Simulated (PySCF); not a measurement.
# How long does PBE0 take for B3N3H6F?

B3N3H6F (SMILES F[BH-]1NBNBN1) has 13 atoms, and is taken here with a charge of −1 and with spin multiplicity 1. An NMR calculation at the PBE0/pcSseg-1 level (149 basis functions) took 11 s in PySCF, on 1 thread of an Arm Neoverse V1. Every run below took under a minute.

Neighbour distances: B–F 1.46 Å, B–N 1.40 to 1.53 Å, N–H 1.01 Å, B–H 1.23 to 1.26 Å. NMR calculation, run with PySCF 2.14.0 (with in-house routines). Settings: pcSseg-1 (149 functions); density fitting. PBE0 took 11 s on 1 thread of an Arm Neoverse V1. Result: mean H shielding 27.85 ppm, HOMO–LUMO gap 6.95 eV.

The geometry is the same as above. Single point, computed with PySCF 2.14.0 (with in-house routines). Settings: ma-def2-SVP (156 functions); density fitting. ωB97X-D3(BJ) took 6.4 s on 1 thread of an Arm Neoverse V1. Result: energy −342.47108 hartree, HOMO–LUMO gap 8.56 eV.

Times are wall-clock times, each measured once on a shared host, where other jobs can slow it. The results hold for the settings shown, and need not be converged.
